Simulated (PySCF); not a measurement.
# C4H3Cl2O2 at 2 levels of theory: results, times and hardware

C4H3Cl2O2 (SMILES O=C([O-])C=CC(Cl)Cl) has 11 atoms, and is taken here with a charge of −1 and with spin multiplicity 1. An NMR calculation at the PBE0/6-311G** level (178 basis functions) took 19 s in PySCF, on 1 thread of an Arm Neoverse V1. Every run below took under a minute.

Neighbour distances: C–Cl 1.79 Å, C–O 1.23 to 1.24 Å, C–C 1.33 to 1.56 Å, C–H 1.08 to 1.10 Å. NMR calculations, computed with PySCF 2.14.0 (with in-house routines). Settings: density fitting. Each one ran with 1 thread of an Arm Neoverse V1.

| Method | Basis | Mean C shielding (ppm) | Mean H shielding (ppm) | HOMO–LUMO gap (eV) | Wall time | Notes |
| --- | --- | --- | --- | --- | --- | --- |
| BHandHLYP | pcSseg-0 (86 functions) | 52.4 | 25.92 | 7.55 | 7.4 s | also field gradients |
| PBE0 | 6-311G** (178 functions) | 57.9 | 24.31 | 4.97 | 19 s |  |

No cost ratio is given, since the runs differ in settings.

Each time is the wall time of a single run on a shared host, where other jobs can slow it. Results belong to these settings; their convergence is not shown here.
